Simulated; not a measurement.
GeH3OF at 7 levels of theory: results, times and hardware

GeH3OF has 6 atoms, and is taken here with a charge of +1 and with spin multiplicity 2. A run at the CCSD(T)/def2-QZVPP level (293 basis functions) finished in 26 s, on one NVIDIA H100 GPU and 2 threads of an AMD EPYC 7R13 (Zen 3). Every run below took under a minute.

Neighbour distances: Ge–F 1.74 Å, Ge–O 1.76 Å, Ge–H 1.53 Å, O–H 0.96 Å. Single points, run with an electronic-structure code. Settings: unrestricted.

Method     Basis                       Energy (hartree)  Correlation energy (hartree)  Wall time  Hardware                                            Notes
PBE-D4     def2-TZVPP (152 functions)  −2253.10775       –                             4.2 s      2 threads, AMD EPYC 7R13 (Zen 3)
r²SCAN-D4  def2-TZVPP (152 functions)  −2253.50537       –                             8.1 s      2 threads, AMD EPYC 7R13 (Zen 3)
B3LYP-D4   def2-TZVPP (152 functions)  −2253.63540       –                             5.5 s      2 threads, AMD EPYC 7R13 (Zen 3)
PBE0-D4    def2-TZVPP (152 functions)  −2253.14362       –                             5.5 s      2 threads, AMD EPYC 7R13 (Zen 3)
ωB97M-V    def2-TZVPP (152 functions)  −2253.40481       –                             27 s       2 threads, AMD EPYC 7R13 (Zen 3)
B2PLYP     def2-TZVPP (152 functions)  −2253.10184       –                             15 s       2 threads, AMD EPYC 7R13 (Zen 3)                    11 frozen orbitals
CCSD(T)    def2-TZVPP (152 functions)  −2251.89807       −0.73220                      4.5 s      1 × NVIDIA H100 + 2 threads, AMD EPYC 7R13 (Zen 3)  11 frozen orbitals
CCSD(T)    def2-QZVPP (293 functions)  −2252.23767       −1.02003                      26 s       1 × NVIDIA H100 + 2 threads, AMD EPYC 7R13 (Zen 3)  11 frozen orbitals

No ratio to PBE-D4/def2-TZVPP is drawn for the higher levels, because of different hardware or settings or searches for a lower state.

The CCSD(T)/def2-QZVPP run was launched with:
    dft run in.yaml --threads 2 --pin off --events-out ev --progress --plain --max-ram 22528MiB --backend cuda --devices 0, --max-vram 18GiB

Times are wall-clock times, each measured once on a shared host, where other jobs can slow it. Other jobs may have used the GPU too. The program was a development build of December 2026, and later builds may differ in speed. Unless noted, its times include a search for a lower state from other starts. The results hold for the settings shown, and need not be converged.
